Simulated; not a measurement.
# C2H6Cl3InS: results and run times by method

C2H6Cl3InS has 13 atoms, and is taken here with a charge of +1 and with spin multiplicity 2. A run at the PBE0-D4/def2-TZVP level (296 basis functions) took 52 s, on 4 threads of an Arm Neoverse V1. Every run below took under a minute.

Neighbour distances: In–Cl 2.36 to 2.39 Å, In–S 2.67 Å, C–S 1.83 Å, C–H 1.10 Å. Single points, run with an electronic-structure code. Settings: def2-TZVP (296 functions); unrestricted; no search from other starts; core potential. Hardware for each run: 4 threads of an Arm Neoverse V1.
- PBE-D4 (started from an earlier run): 32 s; energy −2047.83673 hartree
- revPBE-D4 (started from an earlier run): 32 s; energy −2048.40322 hartree
- PBE0-D4: 52 s; energy −2047.97356 hartree

No ratio to PBE-D4 is drawn for PBE0-D4, since the runs differ in settings.

The PBE0-D4 run was launched with `dft run in.yaml --threads 4 --pin off --events-out ev --progress --plain --max-ram 4787MiB`.

Times are wall-clock times, each measured once on a shared host, where other jobs can slow it. The program was a development build of December 2026, and later builds may differ in speed. The results hold for the settings shown, and need not be converged.
